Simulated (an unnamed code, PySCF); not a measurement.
# How long does PBE0 take for C4H6O2Se?

C4H6O2Se (SMILES CC(=O)C([SeH])C=O) has 13 atoms, and is taken here as neutral and with spin multiplicity 1. An NMR calculation at the PBE0/pcSseg-1 level (173 basis functions) needed 42 s in PySCF, on 1 thread of an Arm Neoverse N1.

Neighbour distances include: C–Se 1.98 Å, C–O 1.19 to 1.20 Å, C–C 1.50 to 1.53 Å, Se–H 1.44 Å. Single points, computed with the unnamed code. Each run used 4 threads of an Arm Neoverse V2.

| Method | Basis | Energy (hartree) | Notes |
| --- | --- | --- | --- |
| r²SCAN-D4 | def2-SVP (146 functions) | −2707.31563 | no search from other starts |
| HF | STO-3G (54 functions) | −2674.29435 |  |

Another geometry was used too. Neighbour distances include: C–Se 1.98 Å, C–O 1.20 Å, C–C 1.50 to 1.52 Å, Se–H 1.45 Å. NMR calculation with field gradients, run with PySCF 2.14.0 (with in-house routines). Settings: pcSseg-1 (173 functions); density fitting. PBE0 took 42 s on 1 thread of an Arm Neoverse N1. Result: mean C shielding 63.4 ppm, mean H shielding 27.53 ppm, HOMO–LUMO gap 5.10 eV.

The r²SCAN-D4/def2-SVP run was launched with `dft run input.yaml --threads 4 --pin off --max-ram 7830MiB --events-out events.jsonl --progress --plain --runs-dir runs`.

Times are wall-clock times, each measured once on a host shared with other jobs, which makes it rough. The unnamed code was a development build of December 2026. The results hold for the settings shown, and need not be converged.
